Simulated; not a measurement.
# C5H9BrO: results and run times by method

C5H9BrO (SMILES CC1OCCC1Br) has 16 atoms, and is taken here as neutral and with spin multiplicity 1. A run at the CCSD(T)/def2-SVP level (161 basis functions) needed 3.9 min, on 2 threads of an Arm Neoverse N1.

Neighbour distances: C–Br 1.96 Å, C–O 1.41 Å, C–C 1.51 to 1.53 Å, C–H 1.10 to 1.11 Å. Single points, computed with an electronic-structure code. Each one ran with 2 threads of an Arm Neoverse N1.

| Method | Basis | Energy (hartree) | Correlation energy (hartree) | Wall time | Notes |
| --- | --- | --- | --- | --- | --- |
| MP2 | def2-TZVPP (360 functions) | −2843.31826 | −1.36540 | 46 s | 15 frozen orbitals |
| CCSD(T) | def2-SVP (161 functions) | −2842.54296 | −1.20869 | 3.9 min | 15 frozen orbitals |

No cost ratio is given, since the runs differ in settings.

Another geometry was used too. Neighbour distances: C–Br 1.94 Å, C–O 1.41 to 1.42 Å, C–C 1.53 to 1.54 Å, C–H 1.09 to 1.10 Å. Single point, computed with an electronic-structure code. Settings: def2-SVP (161 functions); no search from other starts. r²SCAN-D4 took 9.6 s on 2 threads of an Arm Neoverse N1. Result: energy −2844.64527 hartree, HOMO–LUMO gap 5.55 eV.

The CCSD(T)/def2-SVP run was launched with `dft run input.yaml --threads 2 --pin off --max-ram 5220MiB --events-out events.jsonl --progress --plain --runs-dir runs`.

Each time is the wall time of a single run on a shared host, where other jobs can slow it. The program was a development build of December 2026, and later builds may differ in speed. Unless noted, its times include a search for a lower state from other starts. Results belong to these settings; their convergence is not shown here.
